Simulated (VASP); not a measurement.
# How long does r²SCAN take for Hf2BCAsO2?

The system is an interface cell of composition Hf2BCAsO2. A run at the r²SCAN+rVV10 level (7 atoms, 12×12×1 k mesh) took 19 min in VASP, with 1 MPI rank on an AMD EPYC (Zen 5).

Cell: 7 atoms, edges of 3.307, 3.307 and 22.780 Å, angles of 90°, 90° and 120°. Single points with forces and stress, run with VASP 6.6.1. Settings: a 12×12×1 k mesh; no spin polarisation.
- PBE (plane waves to 520 eV with PAW (As, B, C, Hf_pv, O)): 4.1 min with 1 MPI rank on an Intel Xeon Platinum 8488C (Sapphire Rapids); gap 0.62 eV, largest force 0.137 eV/Å
- r²SCAN+rVV10 (plane waves to 580 eV with PAW (As, B, C, Hf_pv, O)): 19 min with 1 MPI rank on an AMD EPYC (Zen 5); gap 0.83 eV, largest force 0.168 eV/Å

No cost ratio is given, since the runs differ in hardware and settings. The time of r²SCAN+rVV10 includes a first step with PBE, which took 3.0 min.

Each step of the r²SCAN+rVV10 run was launched with `mpirun -np 1 vasp_std > vasp.out`.

Each time is the wall time of a single run on a shared host, where other jobs can slow it. Gaps lie between the cell's highest filled and lowest empty level on the k mesh. Results belong to these settings; their convergence is not shown here.
